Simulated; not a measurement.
# The cost of calculations on CH7AlO2Si

CH7AlO2Si (SMILES [CH3][AlH][O][SiH2]O) has 12 atoms, and is taken here as neutral and with spin multiplicity 1. A run at the CCSD(T)/def2-TZVPP level (275 basis functions) needed 2.8 min, on 4 threads of an Arm Neoverse V2. Every run below took under five minutes.

Neighbour distances include: Si–O 1.62 to 1.64 Å, Al–O 1.69 Å, Al–C 1.94 Å, Si–H 1.48 to 1.49 Å. Single points, computed with an electronic-structure code. Each one ran with 4 threads of an Arm Neoverse V2.

| Method | Basis | Energy (hartree) | Correlation energy (hartree) | HOMO–LUMO gap (eV) | Dipole (D) | Wall time | Notes |
| --- | --- | --- | --- | --- | --- | --- | --- |
| LDA | def2-TZVPP (275 functions) | −721.24554 | – | 5.06 | – | 1.2 s |  |
| BLYP-D4 | def2-TZVPP (275 functions) | −724.91352 | – | 5.20 | – | 2.0 s |  |
| B97M-V | def2-TZVPP (275 functions) | −724.77589 | – | 5.74 | – | 8.5 s |  |
| r²SCAN-D4 | def2-TZVPP (275 functions) | −724.79843 | – | 5.89 | 1.51 | 4.8 s | also forces |
| HSE06-D4 | def2-TZVPP (275 functions) | −724.47824 | – | 6.54 | – | 3.2 s |  |
| PBE0-D4 | def2-TZVPP (275 functions) | −724.50099 | – | 7.30 | – | 2.8 s |  |
| ωB97X-V | def2-TZVPP (275 functions) | −724.80057 | – | 11.58 | – | 8.0 s |  |
| PBE-QIDH | def2-TZVPP (275 functions) | −724.30362 | – | – | – | 5.0 s | 13 frozen orbitals |
| MP2 | def2-QZVPP (521 functions) | −723.74559 | −0.92025 | – | – | 22 s | 13 frozen orbitals |
| RPA@PBE | def2-TZVPP (275 functions) | −724.14788 | −1.41289 | – | – | 5.5 s | 13 frozen orbitals |
| CCSD(T) | def2-TZVPP (275 functions) | −723.72473 | −0.92619 | – | – | 2.8 min | 13 frozen orbitals |

With matching settings and hardware, PBE-QIDH/def2-TZVPP took about 4.2 times as long as LDA/def2-TZVPP, RPA@PBE/def2-TZVPP about 4.6 times and CCSD(T)/def2-TZVPP about 140 times. No ratio to LDA/def2-TZVPP is drawn for r²SCAN-D4/def2-TZVPP or MP2/def2-QZVPP, since the runs differ in settings.

The CCSD(T)/def2-TZVPP run was launched with `dft run in.yaml --threads 4 --pin off --events-out ev --progress --plain --max-ram 10444MiB`.

Each time is the wall time of a single run on a host shared with other jobs, which makes it rough. The times of the program are those of a development build of December 2026. Unless noted, its times include a search for a lower state from other starts. The results hold for the settings shown, and need not be converged.
